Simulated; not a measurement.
# CH2AlClF at 6 levels of theory: results, times and hardware

CH2AlClF has 6 atoms, and is taken here with a charge of −1 and with spin multiplicity 1. A run at the CCSD(T)/def2-TZVPPD level (210 basis functions) needed 59 s, on 2 threads of an Intel Xeon Platinum 8375C (Ice Lake). Every run below took under a minute.

Neighbour distances: Al–C 1.88 Å, C–F 1.45 Å, Cl–H 1.34 Å, C–H 1.10 Å. No bond of normal length joins CHAlF and HCl, which come within 1.53 Å. Single points, run with an electronic-structure code. Settings: def2-TZVPPD (210 functions). Each one ran with 2 threads of an Intel Xeon Platinum 8375C (Ice Lake).

| Method | Energy (hartree) | Correlation energy (hartree) | HOMO–LUMO gap (eV) | Wall time | Notes |
| --- | --- | --- | --- | --- | --- |
| PBE-D4 | −841.36859 | – | – | 2.4 s |  |
| r²SCAN-D4 | −841.70343 | – | – | 3.5 s |  |
| B3LYP-D4 | −841.88066 | – | – | 2.8 s |  |
| PBE0-D4 | −841.41998 | – | 3.02 | 2.9 s |  |
| ωB97M-V | −841.74502 | – | – | 8.5 s |  |
| CCSD(T) | −840.67217 | −0.77559 | – | 59 s | 12 frozen orbitals |

At the same numerical settings on the same kind of machine, r²SCAN-D4 took about 1.5 times as long as PBE-D4, ωB97M-V about 3.6 times and CCSD(T) about 25 times.

The CCSD(T) run was launched with `dft run in.yaml --threads 2 --pin off --events-out ev --progress --plain --max-ram 4352MiB`.

Each time is the wall time of a single run on a shared host, where other jobs can slow it. The times of the program are those of a development build of December 2026. Unless noted, its times include a search for a lower state from other starts. Results belong to these settings; their convergence is not shown here.
